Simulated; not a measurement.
# C2H7AlBF: results and run times by method

C2H7AlBF (SMILES C[BH][Al]([CH3])[F]) has 12 atoms, and is taken here as neutral and with spin multiplicity 1. A run at the CCSD(T)/def2-TZVPP level (264 basis functions) finished in 2.5 min, on 4 threads of an AMD EPYC 7R43 (Zen 3). Every run below took under five minutes.

Neighbour distances include: Al–F 1.66 Å, Al–C 1.95 Å, Al–B 2.13 Å, B–C 1.56 Å. Single points, computed with an electronic-structure code. Each one ran with 4 threads of an AMD EPYC 7R43 (Zen 3).

| Method | Basis | Energy (hartree) | Correlation energy (hartree) | HOMO–LUMO gap (eV) | Dipole (D) | Wall time | Notes |
| --- | --- | --- | --- | --- | --- | --- | --- |
| BLYP-D4 | def2-TZVPP (264 functions) | −447.64336 | – | 3.12 | – | 2.6 s |  |
| revPBE-D4 | def2-TZVPP (264 functions) | −447.59373 | – | 3.11 | – | 2.7 s |  |
| B97M-V | def2-TZVPP (264 functions) | −447.61510 | – | 3.52 | – | 9.5 s |  |
| r²SCAN-D4 | def2-TZVPP (264 functions) | −447.55858 | – | 3.60 | 2.21 | 5.5 s | also forces |
| CAM-B3LYP-D4 | def2-TZVPP (264 functions) | −447.62051 | – | 7.70 | – | 4.3 s |  |
| HSE06-D4 | def2-TZVPP (264 functions) | −447.33404 | – | 4.43 | – | 4.3 s |  |
| PBE0-D4 | def2-TZVPP (264 functions) | −447.35193 | – | 5.21 | – | 4.5 s |  |
| PBE-QIDH | def2-TZVPP (264 functions) | −447.23192 | – | – | – | 7.0 s | 9 frozen orbitals |
| MP2 | def2-QZVPP (508 functions) | −446.86153 | −0.83820 | – | – | 23 s | 9 frozen orbitals |
| RPA@PBE | def2-TZVPP (264 functions) | −447.26521 | −1.31174 | – | – | 5.0 s | 9 frozen orbitals |
| CCSD(T) | def2-TZVPP (264 functions) | −446.86099 | −0.85484 | – | – | 2.5 min | 9 frozen orbitals |

At the same numerical settings on the same kind of machine, PBE-QIDH/def2-TZVPP took about 2.7 times as long as BLYP-D4/def2-TZVPP, RPA@PBE/def2-TZVPP about 1.9 times and CCSD(T)/def2-TZVPP about 59 times. No ratio to BLYP-D4/def2-TZVPP is drawn for r²SCAN-D4/def2-TZVPP or MP2/def2-QZVPP, since the runs differ in settings.

The CCSD(T)/def2-TZVPP run was launched with `dft run in.yaml --threads 4 --pin off --events-out ev --progress --plain --max-ram 10444MiB`.

Times are wall-clock times, each measured once on a host shared with other jobs, which makes it rough. The program was a development build of December 2026, and later builds may differ in speed. Unless noted, its times include a search for a lower state from other starts. The results hold for the settings shown, and need not be converged.
